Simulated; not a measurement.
# Timings for C2H3NO2: BLYP, CCSD(T) and more

C2H3NO2 (SMILES N=C1OCO1) has 8 atoms, and is taken here as neutral and with spin multiplicity 1. A run at the CCSD(T)/def2-TZVPP level (197 basis functions) finished in 45 s, on 2 threads of an Intel Xeon Platinum 8581C (Emerald Rapids).

Neighbour distances: C–O 1.36 to 1.42 Å, C–N 1.24 Å, N–H 1.01 Å, C–H 1.09 Å. Single points, run with an electronic-structure code. Each run used 2 threads of an Intel Xeon Platinum 8581C (Emerald Rapids).

| Method | Basis | Energy (hartree) | Correlation energy (hartree) | HOMO–LUMO gap (eV) | Dipole (D) | Wall time | Notes |
| --- | --- | --- | --- | --- | --- | --- | --- |
| BLYP-D4 | def2-TZVPP (197 functions) | −283.24200 | – | 6.54 | – | 1.2 s |  |
| revPBE-D4 | def2-TZVPP (197 functions) | −283.23233 | – | 6.62 | – | 1.1 s |  |
| B97M-V | def2-TZVPP (197 functions) | −283.24037 | – | 7.35 | – | 4.4 s |  |
| r²SCAN-D4 | def2-TZVPP (197 functions) | −283.14901 | – | 7.21 | 3.05 | 2.4 s | also forces |
| HSE06-D4 | def2-TZVPP (197 functions) | −282.97347 | – | 8.31 | – | 1.7 s |  |
| PBE0-D4 | def2-TZVPP (197 functions) | −282.98690 | – | 9.10 | – | 1.5 s |  |
| r²SCAN0-D4 | def2-TZVPP (197 functions) | −283.10490 | – | 9.57 | – | 2.4 s |  |
| B2PLYP | def2-TZVPP (197 functions) | −283.08841 | – | – | – | 2.9 s | 5 frozen orbitals |
| MP2 | def2-QZVPP (375 functions) | −282.79257 | −1.04697 | – | – | 12 s | 5 frozen orbitals |
| RPA@PBE | def2-TZVPP (197 functions) | −283.17619 | −1.50440 | – | – | 2.9 s | 5 frozen orbitals |
| CCSD(T) | def2-TZVPP (197 functions) | −282.76377 | −1.03065 | – | – | 45 s | 5 frozen orbitals |

At the same numerical settings on the same kind of machine, B2PLYP/def2-TZVPP took about 2.4 times as long as BLYP-D4/def2-TZVPP, RPA@PBE/def2-TZVPP about 2.4 times and CCSD(T)/def2-TZVPP about 38 times. No ratio to BLYP-D4/def2-TZVPP is drawn for r²SCAN-D4/def2-TZVPP or MP2/def2-QZVPP, since the runs differ in settings.

The CCSD(T)/def2-TZVPP run was launched with `dft run in.yaml --threads 2 --pin off --events-out ev --progress --plain --max-ram 4352MiB`.

Times are wall-clock times, each measured once on a host shared with other jobs, which makes it rough. The program was a development build of December 2026, and later builds may differ in speed. Unless noted, its times include a search for a lower state from other starts. The results hold for the settings shown, and need not be converged.
